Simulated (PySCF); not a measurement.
# C4H5BrO2 at 3 levels of theory: results, times and hardware

C4H5BrO2 (SMILES C=C(Br)OC(C)=O) has 12 atoms, and is taken here as neutral and with spin multiplicity 1. An NMR calculation at the PBE0/pcseg-1 level (136 basis functions) took 11 s in PySCF, on 1 thread of an Arm Neoverse V2. Every run below took under five minutes.

Neighbour distances: C–Br 1.91 Å, C–O 1.20 to 1.36 Å, C–C 1.32 to 1.50 Å, C–H 1.07 to 1.09 Å. NMR calculations, run with PySCF 2.14.0 (with in-house routines). Settings: density fitting. Each run used 1 thread of an Arm Neoverse V2.
- LDA (ANO-RCC-VDZP, 136 functions; also field gradients and a triplet excitation): 66 s; mean C shielding 75.6 ppm, mean H shielding 27.67 ppm, HOMO–LUMO gap 4.39 eV
- PBE0 (pcseg-1, 136 functions; continuum solvent, chloroform): 11 s; mean C shielding 80.7 ppm, mean H shielding 27.93 ppm, HOMO–LUMO gap 6.75 eV
- WP04 (pcSseg-1, 168 functions): 16 s; mean C shielding 56.8 ppm, mean H shielding 28.32 ppm, HOMO–LUMO gap 5.50 eV

No ratio to LDA/ANO-RCC-VDZP is drawn for PBE0/pcseg-1 or WP04/pcSseg-1, since the runs differ in settings.

Times are wall-clock times, each measured once on a shared host, where other jobs can slow it. The results hold for the settings shown, and need not be converged.
